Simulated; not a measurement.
# The cost of calculations on Sn7

Sn7 has 7 atoms, and is taken here with a charge of +1 and with spin multiplicity 2. A run at the PBE0-D4/def2-TZVP level (350 basis functions) needed 61 s, on 4 threads of an Arm Neoverse V2, building on an earlier run. Every run below took under five minutes.

Neighbour distances: Sn–Sn 2.88 to 3.32 Å. Single points, run with an electronic-structure code. Settings: def2-TZVP (350 functions); unrestricted; no search from other starts; core potential; started from an earlier run. Each one ran with 4 threads of an Arm Neoverse V2.

| Method | Energy (hartree) | Wall time | Notes |
| --- | --- | --- | --- |
| PBE-D4 | −1500.21232 | 17 s | also forces |
| r²SCAN-D4 | −1500.73782 | 42 s |  |
| PBE0-D4 | −1500.23613 | 61 s |  |

No ratio to PBE-D4 is drawn for r²SCAN-D4 or PBE0-D4, since the runs differ in settings.

The PBE0-D4 run was launched with `dft run in.yaml --threads 4 --pin off --events-out ev --progress --plain --max-ram 6963MiB`.

Each time is the wall time of a single run on a shared host, where other jobs can slow it. The times of the program are those of a development build of December 2026. Results belong to these settings; their convergence is not shown here.
